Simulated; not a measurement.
# What PBE and RPA@PBE cost for Au2Br

Au2Br has 3 atoms, and is taken here with a charge of +1 and with spin multiplicity 3, which need not be its ground state. A run at the RPA@PBE/def2-TZVP level (128 basis functions) took 3.7 s, on 4 threads of an Intel Xeon Platinum 8259CL (Cascade Lake), building on an earlier run. Every run below took under a minute.

Neighbour distances: Au–Au 2.54 Å, Au–Br 2.60 Å. Single points, run with an electronic-structure code. Settings: def2-TZVP (128 functions); unrestricted; no search from other starts; core potential; started from an earlier run. Hardware for each run: 4 threads of an Intel Xeon Platinum 8259CL (Cascade Lake).

| Method | Energy (hartree) | Correlation energy (hartree) | Wall time | Notes |
| --- | --- | --- | --- | --- |
| PBE-D4 | −2845.01541 | – | 1.9 s |  |
| r²SCAN-D4 | −2845.41207 | – | 3.9 s |  |
| LC-ωPBE | −2844.96383 | – | 6.5 s |  |
| r²SCANh-D4 | −2845.35899 | – | 6.5 s |  |
| ωB97M-V | −2844.97823 | – | 16 s |  |
| PBE-QIDH | −2844.30063 | – | 6.5 s | 9 frozen orbitals |
| RPA@PBE | −2843.10004 | −1.46821 | 3.7 s | 9 frozen orbitals |

No ratio to PBE-D4 is drawn for the higher levels, because of a start from an earlier run.

The RPA@PBE run was launched with `dft run in.yaml --threads 4 --pin off --events-out ev --progress --plain --max-ram 3916MiB`.

Each time is the wall time of a single run on a shared host, where other jobs can slow it. The program was a development build of December 2026, and later builds may differ in speed. The results hold for the settings shown, and need not be converged.
